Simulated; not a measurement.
# What r²SCAN and CCSD(T) cost for C7H10O

C7H10O (SMILES C#CC1CCC(O)C1) has 18 atoms, and is taken here as neutral and with spin multiplicity 1. A run at the CCSD(T)/def2-SVP level (162 basis functions) took 2.0 min, on 2 threads of an Arm Neoverse V2. Every run below took under five minutes.

Neighbour distances: C–O 1.42 Å, C–C 1.22 to 1.56 Å, O–H 0.97 Å, C–H 1.07 to 1.11 Å. Single points, computed with an electronic-structure code. Each one ran with 2 threads of an Arm Neoverse V2.
- MP2 (def2-TZVPP, 388 functions; 8 frozen orbitals): 27 s; energy −347.21011 hartree, correlation energy −1.38975 hartree
- CCSD(T) (def2-SVP, 162 functions; 8 frozen orbitals): 2.0 min; energy −346.67600 hartree, correlation energy −1.24390 hartree

No cost ratio is given, since the runs differ in settings.

Another geometry was used too. Neighbour distances: C–O 1.41 Å, C–C 1.20 to 1.55 Å, O–H 0.96 Å, C–H 1.05 to 1.09 Å. Single point, computed with an electronic-structure code. Settings: def2-SVP (162 functions); no search from other starts. r²SCAN-D4 took 4.2 s on 2 threads of an Arm Neoverse V2. Result: energy −347.44634 hartree, HOMO–LUMO gap 6.58 eV.

The CCSD(T)/def2-SVP run was launched with `dft run input.yaml --threads 2 --pin off --max-ram 5220MiB --events-out events.jsonl --progress --plain --runs-dir runs`.

Times are wall-clock times, each measured once on a shared host, where other jobs can slow it. The program was a development build of December 2026, and later builds may differ in speed. Unless noted, its times include a search for a lower state from other starts. The results hold for the settings shown, and need not be converged.
